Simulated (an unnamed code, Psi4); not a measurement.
# VOCl3 at 14 levels of theory: results, times and hardware

VOCl3 (SMILES [O]=[V]([Cl])([Cl])[Cl]) has 5 atoms, and is taken here as neutral and with spin multiplicity 1. A run at the CCSD(T)/def2-TZVPP level (221 basis functions) needed 1.8 min in the unnamed code, on 4 threads of an Intel Xeon Platinum 8259CL (Cascade Lake).

Neighbour distances: V–Cl 2.13 Å, V–O 1.54 Å. Single points, run with the unnamed code. Each one ran with 4 threads of an Intel Xeon Platinum 8259CL (Cascade Lake).

| Method | Basis | Energy (hartree) | Correlation energy (hartree) | HOMO–LUMO gap (eV) | Dipole (D) | Wall time | Notes |
| --- | --- | --- | --- | --- | --- | --- | --- |
| BLYP-D4 | def2-TZVPP (221 functions) | −2400.19473 | – | 3.15 | – | 2.9 s |  |
| revPBE-D4 | def2-TZVPP (221 functions) | −2399.79251 | – | 3.22 | – | 2.5 s |  |
| B97M-V | def2-TZVPP (221 functions) | −2399.51603 | – | 3.55 | – | 9.5 s |  |
| r²SCAN-D4 | def2-TZVPP (221 functions) | −2399.99403 | – | 3.49 | 0.60 | 6.5 s | also forces |
| HSE06-D4 | def2-TZVPP (221 functions) | −2399.33200 | – | 4.55 | – | 4.3 s |  |
| PBE0-D4 | def2-TZVPP (221 functions) | −2399.36566 | – | 5.32 | – | 4.8 s |  |
| r²SCANh-D4 | def2-TZVPP (221 functions) | −2399.94999 | – | 4.32 | – | 8.5 s |  |
| B2PLYP | def2-TZVPP (221 functions) | −2399.55051 | – | – | – | 8.5 s | 21 frozen orbitals |
| MP2 | def2-QZVPP (360 functions) | −2398.02780 | −1.59862 | – | – | 22 s | 21 frozen orbitals |
| RPA@PBE | def2-TZVPP (221 functions) | −2398.38767 | −2.13507 | – | – | 4.5 s | 21 frozen orbitals |
| CCSD(T) | def2-TZVPP (221 functions) | −2397.87881 | −1.50886 | – | – | 1.8 min | 21 frozen orbitals |

On like hardware and at like settings, B2PLYP/def2-TZVPP took about 3.0 times as long as BLYP-D4/def2-TZVPP, RPA@PBE/def2-TZVPP about 1.6 times and CCSD(T)/def2-TZVPP about 38 times. No ratio to BLYP-D4/def2-TZVPP is drawn for r²SCAN-D4/def2-TZVPP or MP2/def2-QZVPP, since the runs differ in settings.

Neighbour distances at the start: V–Cl 2.15 Å, V–O 1.56 Å. Geometry optimisations, computed with the unnamed code. Each one ran with 4 threads of an Intel Xeon at 2.5 GHz (Skylake/Cascade Lake).

| Method | Basis | Energy (hartree) | Dipole (D) | Wall time |
| --- | --- | --- | --- | --- |
| PBE-D4 | def2-SVP (99 functions) | −2398.60317 | 0.60 | 9.8 s |
| r²SCAN-D4 | def2-TZVPP (221 functions) | −2399.99461 | 0.67 | 46 s |
| HF | def2-SVP (99 functions) | −2395.65189 | 0.02 | 58 s |
| B3LYP-D4 | def2-TZVPP (221 functions) | −2400.18297 | 0.63 | 49 s |

No ratio to PBE-D4/def2-SVP is drawn for r²SCAN-D4/def2-TZVPP or B3LYP-D4/def2-TZVPP, since the runs differ in settings.

Neighbour distances: V–Cl 2.13 Å, V–O 1.54 Å. Single points, computed with Psi4 1.11. Settings: density fitting. Each one ran with 2 threads of an Intel Xeon 6975P-C (Granite Rapids).

| Method | Basis | Energy (hartree) | Correlation energy (hartree) | HOMO–LUMO gap (eV) | Dipole (D) | Notes |
| --- | --- | --- | --- | --- | --- | --- |
| PBE-D4 | def2-TZVPP (221 functions) | −2399.30346 | – | 3.19 | 0.61 |  |
| r²SCAN-D4 | def2-TZVPP (221 functions) | −2399.99369 | – | 3.49 | 0.60 |  |
| B3LYP-D4 | def2-TZVPP (221 functions) | −2400.18241 | – | 4.83 | 0.63 |  |
| MP2 | def2-QZVPP (360 functions) | −2398.02729 | −1.59829 | – | – | 21 frozen orbitals; density fitting for correlation |
| CCSD(T) | def2-TZVPP (221 functions) | −2397.88007 | −1.51026 | – | – | 21 frozen orbitals; density fitting for correlation |

No ratio to PBE-D4/def2-TZVPP is drawn for the higher levels, since the runs differ in settings.

The CCSD(T)/def2-TZVPP (unnamed code) run was launched with `dft run in.yaml --threads 4 --pin off --events-out ev --progress --plain --max-ram 10444MiB`.

Each time is the wall time of a single run on a host shared with other jobs, which makes it rough. The unnamed code was a development build of December 2026, and later builds may differ in speed. Unless noted, its times include a search for a lower state from other starts. Results belong to these settings; their convergence is not shown here.
